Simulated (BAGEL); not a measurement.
# CH5SSi at 3 levels of theory: results, times and hardware

CH5SSi has 8 atoms, and is taken here with a charge of +1 and with spin multiplicity 1. A run at the B3LYP/cc-pVDZ level (75 basis functions) took 10 s in BAGEL, on 1 thread of an Arm Neoverse V2. Every run below took under a minute.

Neighbour distances: Si–S 2.13 Å, Si–C 1.86 Å, Si–H 1.49 Å, C–H 1.09 Å. Single points, computed with BAGEL 1.2.2. Settings: cc-pVDZ (75 functions); density fitting with qzvpp-jkfit. Each one ran with 1 thread of an Arm Neoverse V2.

| Method | Energy (hartree) | HOMO–LUMO gap (eV) | Wall time |
| --- | --- | --- | --- |
| HF | −726.86356 | 7.90 | 1.6 s |
| B3LYP | −728.43570 | 0.85 | 10 s |
| PBE0 | −728.07952 | 1.24 | 9.6 s |

No ratio to HF is drawn for B3LYP or PBE0, because of a very short run.

The B3LYP run was launched with `BAGEL_NUM_THREADS=1 BAGEL dft.json > dft.out`.

Times are wall-clock times, each measured once on a host shared with other jobs, which makes it rough. Results belong to these settings; their convergence is not shown here.
